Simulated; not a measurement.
# C4H4Be at 2 levels of theory: results, times and hardware

C4H4Be has 9 atoms, and is taken here as neutral and with spin multiplicity 1. A run at the r²SCAN-D4/def2-SVP level (85 basis functions) needed 2.0 s, on 1 thread of an Arm Neoverse V1. Every run below took under ten seconds.

Neighbour distances: C–C 1.21 to 1.28 Å, Be–C 1.67 Å, C–H 1.06 to 1.09 Å, Be–H 1.28 Å. No bond of normal length joins C2H2 and C2H2Be, which come within 2.27 Å. Single points, run with an electronic-structure code. Hardware for each run: 1 thread of an Arm Neoverse V1.
- r²SCAN-D4 (def2-SVP, 85 functions; no search from other starts): 2.0 s; energy −169.08994 hartree
- HF (STO-3G, 29 functions): 0.16 s; energy −166.10143 hartree

No ratio is drawn from the two times, since the runs differ in settings.

The r²SCAN-D4/def2-SVP run was launched with `dft run input.yaml --threads 1 --pin off --max-ram 2610MiB --events-out events.jsonl --progress --plain --runs-dir runs`.

Each time is the wall time of a single run on a host shared with other jobs, which makes it rough. The times of the program are those of a development build of December 2026. Unless noted, its times include a search for a lower state from other starts. Results belong to these settings; their convergence is not shown here.
